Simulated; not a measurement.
# Timings for CH3FSe: r²SCAN, CCSD(T) and more

CH3FSe (SMILES FC[SeH]) has 6 atoms, and is taken here as neutral and with spin multiplicity 1. A run at the CCSD(T)/def2-TZVPP level (152 basis functions) finished in 78 s, on 1 thread of an Intel Xeon at 2.5 GHz (Skylake/Cascade Lake).

Neighbour distances: C–Se 1.96 Å, C–F 1.37 Å, Se–H 1.48 Å, C–H 1.10 Å. Single points, run with an electronic-structure code. Each run used 1 thread of an Intel Xeon at 2.5 GHz (Skylake/Cascade Lake).
- PBE0 (def2-TZVPD, 161 functions; also forces): 11 s; energy −2540.92498 hartree, HOMO–LUMO gap 6.67 eV, dipole 1.43 D
- CCSD(T) (def2-TZVPP, 152 functions; 11 frozen orbitals): 78 s; energy −2539.68182 hartree, correlation energy −0.74308 hartree

No cost ratio is given, since the runs differ in settings.

Another geometry was used too. Neighbour distances: C–Se 1.99 Å, C–F 1.35 Å, Se–H 1.45 Å, C–H 1.09 Å. Single point, run with an electronic-structure code. Settings: def2-SVP (75 functions); no search from other starts. r²SCAN-D4 took 2.9 s on 1 thread of an Intel Xeon at 2.5 GHz (Skylake/Cascade Lake). Result: energy −2540.80661 hartree.

The CCSD(T)/def2-TZVPP run was launched with `dft run input.yaml --threads 1 --pin off --max-ram 2610MiB --events-out events.jsonl --progress --plain --runs-dir runs`.

Times are wall-clock times, each measured once on a host shared with other jobs, which makes it rough. The times of the program are those of a development build of December 2026. Unless noted, its times include a search for a lower state from other starts. Results belong to these settings; their convergence is not shown here.
